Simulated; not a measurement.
# How long does r²SCAN take for In4SeS?

The system is a crystal of composition In4SeS. A run at the r²SCAN level (6 atoms, 12×12×4 k mesh) took 87 s, on 1 thread of an AMD EPYC 7R43 (Zen 3). Every run below took under five minutes.

Cell: 6 atoms, space group P3m1, edges of 4.020, 4.020 and 11.628 Å, angles of 90°, 90° and 120°, 27.13 Å³ per atom. Single points with forces and stress, computed with an electronic-structure code. Settings: a 12×12×4 k mesh; no spin polarisation. Each run used 1 thread of an AMD EPYC 7R43 (Zen 3).

| Method | Basis | Gap (eV) | Pressure (GPa) | Largest force (eV/Å) | Wall time | Notes |
| --- | --- | --- | --- | --- | --- | --- |
| PBE | PAW, 420 eV | none | 0.0 | 0.003 | 3.7 min | also bands on a path, DOS, Bader charges, populations and fields on a grid |
| r²SCAN | PAW, 500 eV | none | −1.5 | 0.141 | 87 s |  |

No cost ratio is given, since the runs differ in settings.

The r²SCAN run was launched with `dft run input.yaml --threads 1 --pin off --max-ram 2560MiB --backend cpu --events-out ev --progress --plain --runs-dir out`.

Times are wall-clock times, each measured once on a host shared with other jobs, which makes it rough. The program was a development build of December 2026, and later builds may differ in speed. The results hold for the settings shown, and need not be converged.
